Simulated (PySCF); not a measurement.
Timings for PbSF: HF and TPSS

PbSF has 3 atoms, and is taken here with a charge of −1 and with spin multiplicity 1. A run at the TPSS level (58 basis functions) took 1.6 s in PySCF, on 2 threads of an Arm Neoverse V2, building on an earlier run. Every run below took under ten seconds.

Neighbour distances: Pb–S 2.39 Å, Pb–F 2.14 Å. Single points with forces, run with PySCF 2.14.0. Settings: Pb def2-SVP with ECP60, S def2-SVP, F def2-SVP (58 functions); density fitting; started from an earlier run. Each run used 2 threads of an Arm Neoverse V2.

Method  Energy (hartree)  HOMO–LUMO gap (eV)  Wall time
TPSS    −690.78919        2.21                1.6 s
HF      −688.67523        8.63                0.60 s

No cost ratio is given, because of a start from an earlier run. The highest filled level lies above zero in at least one run, where the extra charge is then held only by the finite basis.

The TPSS run was launched with:
    OMP_NUM_THREADS=2 python run.py

Each time is the wall time of a single run on a host shared with other jobs, which makes it rough. Results belong to these settings; their convergence is not shown here.
